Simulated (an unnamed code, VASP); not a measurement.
# CuB17N18 at 3 levels of theory: results, times and hardware

The system is a supercell of composition CuB17N18 with a charge of −2 per cell. A run at the HSE06 level (36 atoms, 1×1×1 shifted k mesh) took 35 s in the unnamed code, on one NVIDIA H100 GPU and 2 threads of an AMD EPYC 7R13 (Zen 3), building on an earlier run.

Cell: 36 atoms, edges of 7.465, 7.465 and 6.495 Å, angles of 90°, 90° and 120°, 8.71 Å³ per atom. Single points with forces, run with the unnamed code. Settings: a 1×1×1 shifted k mesh; no spin polarisation. Hardware for each run: one NVIDIA H100 GPU and 2 threads of an AMD EPYC 7R13 (Zen 3).

| Method | Basis | Gap (eV) | Largest force (eV/Å) | Wall time | Notes |
| --- | --- | --- | --- | --- | --- |
| PBE | PAW (an earlier set), 550 eV | 2.16 | 0.026 | 13 s |  |
| r²SCAN | PAW (an earlier set), 500 eV | 2.46 | 0.210 | 27 s |  |
| HSE06 | PAW (an earlier set), 420 eV | 3.38 | 0.365 | 35 s | started from an earlier run; also populations and analysis of states |

No ratio to PBE is drawn for r²SCAN or HSE06, since the runs differ in settings.

The cell is the same as above. Single points with forces and stress, run with VASP 6.6.1. Settings: a 1×1×1 shifted k mesh; no spin polarisation; symmetry off.

| Method | Basis | Largest force (eV/Å) | Hardware | Notes |
| --- | --- | --- | --- | --- |
| PBE | PAW (B, Cu, N), 520 eV | 0.041 | 1 MPI rank, Intel Xeon | also fields on a grid |
| r²SCAN | PAW (B, Cu, N), 580 eV | 0.208 | 1 MPI rank, AMD EPYC (Zen 5) |  |
| HSE06 | PAW (B, Cu, N), 520 eV | 0.347 | 1 MPI rank, AMD EPYC (Zen 5) | PRECFOCK = Fast; also fields on a grid |

r²SCAN and HSE06 include a first step with PBE.

Each step of the HSE06 (VASP) run was launched with `mpirun -np 1 vasp_std > vasp.out`.

Each time is the wall time of a single run on a shared host, where other jobs can slow it. Other jobs may have used the GPU too. The times of the unnamed code are those of a development build of December 2026. Gaps lie between the cell's highest filled and lowest empty level on the k mesh. The 1×1×1 mesh is coarse, and a denser one would cost more. Results belong to these settings; their convergence is not shown here.
